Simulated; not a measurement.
# Timings for Ti3S4: PBE, CCSD(T) and more

Ti3S4 has 7 atoms, and is taken here as neutral and with spin multiplicity 1. A run at the CCSD(T)/def2-SVP level (165 basis functions) took 2.3 min, on 4 threads of an Arm Neoverse V2, building on an earlier run. Every run below took under five minutes.

Neighbour distances: Ti–Ti 2.39 to 3.05 Å, Ti–S 2.22 to 2.61 Å. Single points, run with an electronic-structure code. Settings: no search from other starts. Each run used 4 threads of an Arm Neoverse V2.

| Method | Basis | Energy (hartree) | Correlation energy (hartree) | HOMO–LUMO gap (eV) | Dipole (D) | Wall time | Notes |
| --- | --- | --- | --- | --- | --- | --- | --- |
| PBE-D4 | def2-TZVP (283 functions) | −4140.27075 | – | 0.73 | 4.01 | 10 s | started from an earlier run; also forces |
| revPBE-D4 | def2-TZVP (283 functions) | −4141.02588 | – | 0.78 | – | 8.5 s | started from an earlier run |
| r²SCAN-D4 | def2-TZVP (283 functions) | −4141.38487 | – | 1.04 | – | 22 s | started from an earlier run |
| HF | STO-3G (90 functions) | −4092.35836 | – | 7.37 | – | 1.6 s |  |
| B3LYP-D4 | def2-TZVP (283 functions) | −4141.65398 | – | 2.31 | – | 18 s | started from an earlier run |
| PBE0-D4 | def2-TZVP (283 functions) | −4140.38689 | – | 2.68 | – | 24 s | started from an earlier run |
| r²SCAN0-D4 | def2-TZVP (283 functions) | −4141.23138 | – | 2.89 | – | 30 s | started from an earlier run |
| MP2 | def2-TZVP (283 functions) | −4137.49672 | −1.89644 | – | – | 47 s | 35 frozen orbitals; started from an earlier run |
| CCSD(T) | def2-SVP (165 functions) | −4136.30624 | −1.58102 | – | – | 2.3 min | 35 frozen orbitals; started from an earlier run |

No ratio to PBE-D4/def2-TZVP is drawn for the higher levels, since the runs differ in settings. The T1 diagnostic reaches 0.062, so coupled cluster is less dependable here than usual.

The CCSD(T)/def2-SVP run was launched with `dft run in.yaml --threads 4 --pin off --events-out ev --progress --plain --max-ram 4787MiB`.

Each time is the wall time of a single run on a host shared with other jobs, which makes it rough. The times of the program are those of a development build of December 2026. The results hold for the settings shown, and need not be converged.
